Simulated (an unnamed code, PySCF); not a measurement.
Timings for CH3F3Hf: PBE, CCSD(T) and more

CH3F3Hf (SMILES [CH3][Hf]([F])([F])[F]) has 8 atoms, and is taken here as neutral and with spin multiplicity 1. A run at the CCSD(T)/def2-TZVPP level (222 basis functions) took 2.3 min in the unnamed code, on 4 threads of an Arm Neoverse V2.

Neighbour distances: Hf–F 1.90 Å, Hf–C 2.20 Å, C–H 1.10 Å. Single points, run with the unnamed code. Settings: core potential. Hardware for each run: 4 threads of an Arm Neoverse V2.

Method     Basis                       Energy (hartree)  Correlation energy (hartree)  HOMO–LUMO gap (eV)  Dipole (D)  Wall time  Notes
LDA        def2-TZVPP (222 functions)  −385.48979        –                             5.48                –           0.90 s
BLYP-D4    def2-TZVPP (222 functions)  −387.84036        –                             5.56                –           1.5 s
B97M-V     def2-TZVPP (222 functions)  −387.78913        –                             6.22                –           7.0 s
r²SCAN-D4  def2-TZVPP (222 functions)  −387.76879        –                             6.14                1.00        3.4 s      also forces
BHLYP-D4   def2-TZVPP (222 functions)  −387.65470        –                             9.71                –           1.9 s
HSE06-D4   def2-TZVPP (222 functions)  −387.52396        –                             7.12                –           2.1 s
PBE0-D4    def2-TZVPP (222 functions)  −387.54003        –                             7.90                –           1.9 s
PBE-QIDH   def2-TZVPP (222 functions)  −387.41706        –                             –                   –           3.6 s      4 frozen orbitals
MP2        def2-QZVPP (399 functions)  −387.24092        −1.38683                      –                   –           9.0 s      4 frozen orbitals
RPA@PBE    def2-TZVPP (222 functions)  −387.64713        −1.89255                      –                   –           4.3 s      4 frozen orbitals
CCSD(T)    def2-TZVPP (222 functions)  −387.13949        −1.30217                      –                   –           2.3 min    4 frozen orbitals

At the same numerical settings on the same kind of machine, PBE-QIDH/def2-TZVPP took about 2.4 times as long as BLYP-D4/def2-TZVPP, RPA@PBE/def2-TZVPP about 2.8 times and CCSD(T)/def2-TZVPP about 93 times. No ratio to BLYP-D4/def2-TZVPP is drawn for r²SCAN-D4/def2-TZVPP or MP2/def2-QZVPP, since the runs differ in settings.

Neighbour distances: Hf–F 1.90 Å, Hf–C 2.20 Å, C–H 1.10 Å. Single points, computed with PySCF 2.14.0. Settings: density fitting; core potential. Hardware for each run: 2 threads of an Intel Xeon 6975P-C (Granite Rapids).

Method     Basis                       Energy (hartree)  Correlation energy (hartree)  HOMO–LUMO gap (eV)  Dipole (D)  Notes
PBE-D4     def2-TZVPP (222 functions)  −387.57459        –                             5.60                1.02
r²SCAN-D4  def2-TZVPP (222 functions)  −387.76887        –                             6.15                1.03
B3LYP-D4   def2-TZVPP (222 functions)  −387.91887        –                             7.39                1.06
PBE-QIDH   def2-TZVPP (222 functions)  −387.41702        –                             –                   –           4 frozen orbitals
MP2        def2-TZVPP (222 functions)  −387.09023        −1.25293                      –                   –           4 frozen orbitals
CCSD(T)    def2-TZVP (182 functions)   −387.08855        −1.26031                      –                   –           4 frozen orbitals

The CCSD(T)/def2-TZVPP run was launched with:
    dft run in.yaml --threads 4 --pin off --events-out ev --progress --plain --max-ram 10444MiB

Times are wall-clock times, each measured once on a host shared with other jobs, which makes it rough. The unnamed code was a development build of December 2026, and later builds may differ in speed. Unless noted, its times include a search for a lower state from other starts. Results belong to these settings; their convergence is not shown here.
